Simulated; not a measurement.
# What PBE and CCSD(T) cost for C2H3FSi

C2H3FSi has 7 atoms, and is taken here as neutral and with spin multiplicity 1. A run at the CCSD(T)/def2-TZVPP level (177 basis functions) finished in 44 s, on 2 threads of an Arm Neoverse V1. Every run below took under a minute.

Neighbour distances include: Si–C 1.90 to 2.11 Å, C–C 1.26 Å, Si–H 1.57 Å, F–H 0.93 Å. No bond of normal length joins C2H2Si and HF, which come within 1.67 Å. Single points, run with an electronic-structure code. Settings: def2-TZVPP (177 functions). Each run used 2 threads of an Arm Neoverse V1.

| Method | Energy (hartree) | Correlation energy (hartree) | HOMO–LUMO gap (eV) | Wall time | Notes |
| --- | --- | --- | --- | --- | --- |
| PBE-D4 | −466.94083 | – | – | 1.8 s |  |
| r²SCAN-D4 | −467.16050 | – | – | 4.1 s |  |
| B3LYP-D4 | −467.31224 | – | – | 2.7 s |  |
| PBE0-D4 | −466.96491 | – | 4.23 | 2.6 s |  |
| ωB97M-V | −467.20406 | – | – | 8.5 s |  |
| CCSD(T) | −466.51377 | −0.73959 | – | 44 s | 8 frozen orbitals |

With matching settings and hardware, r²SCAN-D4 took about 2.3 times as long as PBE-D4, ωB97M-V about 4.9 times and CCSD(T) about 25 times.

The CCSD(T) run was launched with `dft run in.yaml --threads 2 --pin off --events-out ev --progress --plain --max-ram 4352MiB`.

Times are wall-clock times, each measured once on a host shared with other jobs, which makes it rough. The program was a development build of December 2026, and later builds may differ in speed. Unless noted, its times include a search for a lower state from other starts. Results belong to these settings; their convergence is not shown here.
